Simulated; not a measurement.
C3H9O2PSi: results and run times by method

C3H9O2PSi (SMILES C=CP(=O)(O)C[SiH3]) has 16 atoms, and is taken here as neutral and with spin multiplicity 1. A run at the CCSD(T)/def2-SVP level (151 basis functions) took 32 s, on 4 threads of an Arm Neoverse V2. Every run below took under a minute.

Neighbour distances include: P–O 1.49 to 1.63 Å, C–P 1.80 Å, Si–C 1.90 Å, C–C 1.33 Å. Single points, run with an electronic-structure code. Each run used 4 threads of an Arm Neoverse V2.

Method   Basis                       Energy (hartree)  Correlation energy (hartree)  Wall time  Notes
MP2      def2-TZVPP (365 functions)  −899.68967        −1.25479                      9.9 s      15 frozen orbitals
CCSD(T)  def2-SVP (151 functions)    −898.96164        −1.09825                      32 s       15 frozen orbitals

No ratio is drawn from the two times, since the runs differ in settings.

Another geometry was used too. Neighbour distances include: P–O 1.47 to 1.62 Å, C–P 1.81 to 1.82 Å, Si–C 1.90 Å, C–C 1.32 Å. Single point, computed with an electronic-structure code. Settings: def2-SVP (151 functions); no search from other starts. r²SCAN-D4 took 2.0 s on 4 threads of an Arm Neoverse V2. Result: energy −900.45017 hartree.

The CCSD(T)/def2-SVP run was launched with:
    dft run input.yaml --threads 4 --pin off --max-ram 7830MiB --events-out events.jsonl --progress --plain --runs-dir runs

Each time is the wall time of a single run on a host shared with other jobs, which makes it rough. The program was a development build of December 2026, and later builds may differ in speed. Unless noted, its times include a search for a lower state from other starts. The results hold for the settings shown, and need not be converged.
